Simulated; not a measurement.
# CH4BNOS: results and run times by method

CH4BNOS (SMILES BNC(=O)S) has 9 atoms, and is taken here as neutral and with spin multiplicity 1. A run at the CCSD(T)/def2-TZVPP level (222 basis functions) finished in 64 s, on 2 threads of an Intel Xeon Platinum 8559C (Emerald Rapids). Every run below took under five minutes.

Neighbour distances include: C–S 1.79 Å, C–O 1.19 Å, C–N 1.39 Å, B–N 1.41 Å. Single points, computed with an electronic-structure code. Each one ran with 2 threads of an Intel Xeon Platinum 8559C (Emerald Rapids).

| Method | Basis | Energy (hartree) | Correlation energy (hartree) | HOMO–LUMO gap (eV) | Dipole (D) | Wall time | Notes |
| --- | --- | --- | --- | --- | --- | --- | --- |
| BLYP-D4 | def2-TZVPP (222 functions) | −593.62304 | – | 4.32 | – | 1.6 s |  |
| revPBE-D4 | def2-TZVPP (222 functions) | −593.55452 | – | 4.33 | – | 1.6 s |  |
| B97M-V | def2-TZVPP (222 functions) | −593.53862 | – | 5.02 | – | 5.5 s |  |
| r²SCAN-D4 | def2-TZVPP (222 functions) | −593.52970 | – | 4.90 | 2.33 | 3.2 s | also forces |
| HSE06-D4 | def2-TZVPP (222 functions) | −593.28290 | – | 5.89 | – | 2.4 s |  |
| PBE0-D4 | def2-TZVPP (222 functions) | −593.30064 | – | 6.67 | – | 2.2 s |  |
| r²SCANh-D4 | def2-TZVPP (222 functions) | −593.51593 | – | 5.81 | – | 3.3 s |  |
| PBE-QIDH | def2-TZVPP (222 functions) | −593.17738 | – | – | – | 4.2 s | 9 frozen orbitals |
| MP2 | def2-QZVPP (418 functions) | −592.80925 | −0.93162 | – | – | 16 s | 9 frozen orbitals |
| RPA@PBE | def2-TZVPP (222 functions) | −593.19655 | −1.40233 | – | – | 3.9 s | 9 frozen orbitals |
| CCSD(T) | def2-TZVPP (222 functions) | −592.79724 | −0.93970 | – | – | 64 s | 9 frozen orbitals |

With matching settings and hardware, PBE-QIDH/def2-TZVPP took about 2.5 times as long as BLYP-D4/def2-TZVPP, RPA@PBE/def2-TZVPP about 2.4 times and CCSD(T)/def2-TZVPP about 38 times. No ratio to BLYP-D4/def2-TZVPP is drawn for r²SCAN-D4/def2-TZVPP or MP2/def2-QZVPP, since the runs differ in settings.

The CCSD(T)/def2-TZVPP run was launched with `dft run in.yaml --threads 2 --pin off --events-out ev --progress --plain --max-ram 4352MiB`.

Times are wall-clock times, each measured once on a host shared with other jobs, which makes it rough. The program was a development build of December 2026, and later builds may differ in speed. Unless noted, its times include a search for a lower state from other starts. Results belong to these settings; their convergence is not shown here.
